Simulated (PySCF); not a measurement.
# Timings for SiNH3I4: ωB97M-V, MP2 and more

SiNH3I4 has 9 atoms, and is taken here as neutral and with spin multiplicity 1. A run at the MP2/def2-QZVPP level (545 basis functions) needed 80 s in PySCF, on 2 threads of an Intel Xeon Platinum 8259CL (Cascade Lake). Every run below took under five minutes.

Neighbour distances: Si–I 2.45 to 2.65 Å, Si–N 1.93 Å, N–H 1.02 Å. Single points, run with PySCF 2.14.0. Settings: density fitting; core potential. Each run used 2 threads of an Intel Xeon Platinum 8259CL (Cascade Lake).

| Method | Basis | Energy (hartree) | Correlation energy (hartree) | HOMO–LUMO gap (eV) | Dipole (D) | Wall time | Notes |
| --- | --- | --- | --- | --- | --- | --- | --- |
| ωB97M-V | def2-TZVPP (315 functions) | −1536.96700 | – | 7.89 | 4.23 | 4.1 min |  |
| B2PLYP | def2-TZVPP (315 functions) | −1536.23676 | – | – | – | 62 s | 22 frozen orbitals |
| MP2 | def2-TZVPP (315 functions) | −1534.29926 | −2.36036 | – | – | 25 s | 22 frozen orbitals |
| MP2 | def2-QZVPP (545 functions) | −1535.03144 | −3.07667 | – | – | 80 s | 22 frozen orbitals |

On like hardware and at like settings, B2PLYP/def2-TZVPP took about 0.25 times as long as ωB97M-V/def2-TZVPP, and MP2/def2-TZVPP about 0.10 times. A ratio under one can come from fewer iterations or a quieter host. No ratio to ωB97M-V/def2-TZVPP is drawn for MP2/def2-QZVPP, since the runs differ in settings.

The MP2/def2-QZVPP run was launched with `python input.py`.

Times are wall-clock times, each measured once on a shared host, where other jobs can slow it. Results belong to these settings; their convergence is not shown here.
